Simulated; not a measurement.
# What PBE and CCSDT(Q) cost for CHGaN

CHGaN has 4 atoms, and is taken here with a charge of +1 and with spin multiplicity 5, which need not be its ground state. A run at the CCSDT(Q)/cc-pVDZ level (60 basis functions) took 76 s, on 1 thread of an Arm Neoverse V1. Every run below took under five minutes.

Neighbour distances: Ga–N 2.36 Å, Ga–C 1.94 Å, C–N 1.25 Å, C–H 1.10 Å. Single points, run with an electronic-structure code. Settings: unrestricted.

| Method | Basis | Energy (hartree) | Correlation energy (hartree) | Wall time | Hardware | Notes |
| --- | --- | --- | --- | --- | --- | --- |
| PBE | cc-pVDZ (60 functions) | −2017.29007 | – | 11 s | 1 thread, Arm Neoverse V1 |  |
| B97M-V | cc-pVDZ (60 functions) | −2017.31693 | – | 22 s | 1 thread, Arm Neoverse V1 |  |
| r²SCAN | cc-pVDZ (60 functions) | −2017.63734 | – | 13 s | 1 thread, Arm Neoverse V1 |  |
| HF | cc-pVDZ (60 functions) | −2015.64055 | – | 3.2 s | 1 thread, Arm Neoverse V1 |  |
| B3LYP | cc-pVDZ (60 functions) | −2017.74339 | – | 3.1 s | 1 thread, Arm Neoverse V1 |  |
| PBE0 | cc-pVDZ (60 functions) | −2017.33836 | – | 3.5 s | 1 thread, Arm Neoverse V1 |  |
| ωB97M-V | cc-pVDZ (60 functions) | −2017.55706 | – | 17 s | 1 thread, Arm Neoverse V1 |  |
| B2PLYP | cc-pVDZ (60 functions) | −2017.18864 | – | 6.0 s | 1 thread, Arm Neoverse V1 | 16 frozen orbitals |
| MP2 | cc-pVDZ (60 functions) | −2015.86329 | −0.22273 | 4.5 s | 1 thread, Arm Neoverse V1 | 16 frozen orbitals |
| RPA@PBE | cc-pVDZ (60 functions) | −2016.03423 | −0.43683 | 16 s | 1 thread, Arm Neoverse V1 | 16 frozen orbitals |
| CCSD(T) | cc-pVDZ (60 functions) | −2015.90915 | −0.26859 | 19 s | 1 thread, Arm Neoverse V1 | 16 frozen orbitals |
| CCSD(T) | cc-pVTZ (117 functions) | −2016.06841 | −0.33050 | 14 s | 1 × NVIDIA H100 + 2 threads, AMD EPYC 7R13 (Zen 3) | 16 frozen orbitals; also forces |
| CCSDT(Q) | cc-pVDZ (60 functions) | −2015.91163 | −0.27107 | 76 s | 1 thread, Arm Neoverse V1 | 16 frozen orbitals |

No ratio to PBE/cc-pVDZ is drawn for the higher levels, because of different hardware or settings or searches for a lower state. CCSDT(Q)/cc-pVDZ lies 2.48 millihartree below CCSD(T)/cc-pVDZ. The T1 diagnostic reaches 0.047, so coupled cluster is less dependable here than usual.

The CCSDT(Q)/cc-pVDZ run was launched with `dft run in.yaml --threads 1 --pin off --events-out ev --progress --plain --max-ram 2393MiB`.

Times are wall-clock times, each measured once on a host shared with other jobs, which makes it rough. Other jobs may have used the GPU too. The times of the program are those of a development build of December 2026. Unless noted, its times include a search for a lower state from other starts. Results belong to these settings; their convergence is not shown here.
